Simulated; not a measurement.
# The cost of calculations on C5H7N3

C5H7N3 (SMILES C=Cc1[nH]ncc1N) has 15 atoms, and is taken here as neutral and with spin multiplicity 1. A run at the CCSD(T)/def2-SVP level (147 basis functions) finished in 3.3 min, on 2 threads of an AMD EPYC (Zen 3). Every run below took under five minutes.

Neighbour distances include: N–N 1.32 Å, C–N 1.33 to 1.39 Å, C–C 1.34 to 1.44 Å, N–H 1.01 to 1.02 Å. Single points, run with an electronic-structure code. Each one ran with 2 threads of an AMD EPYC (Zen 3).

| Method | Basis | Energy (hartree) | Correlation energy (hartree) | Wall time | Notes |
| --- | --- | --- | --- | --- | --- |
| MP2 | def2-TZVPP (346 functions) | −358.25464 | −1.41523 | 65 s | 8 frozen orbitals |
| CCSD(T) | def2-SVP (147 functions) | −357.68697 | −1.24908 | 3.3 min | 8 frozen orbitals |

No ratio is drawn from the two times, since the runs differ in settings.

Another geometry was used too. Neighbour distances include: N–N 1.32 Å, C–N 1.32 to 1.38 Å, C–C 1.33 to 1.43 Å, N–H 1.01 Å. Single point, computed with an electronic-structure code. Settings: def2-SVP (147 functions); no search from other starts. r²SCAN-D4 took 11 s on 2 threads of an AMD EPYC (Zen 3). Result: energy −358.49294 hartree, HOMO–LUMO gap 3.36 eV.

The CCSD(T)/def2-SVP run was launched with `dft run input.yaml --threads 2 --pin off --max-ram 5220MiB --events-out events.jsonl --progress --plain --runs-dir runs`.

Times are wall-clock times, each measured once on a host shared with other jobs, which makes it rough. The times of the program are those of a development build of December 2026. Unless noted, its times include a search for a lower state from other starts. The results hold for the settings shown, and need not be converged.
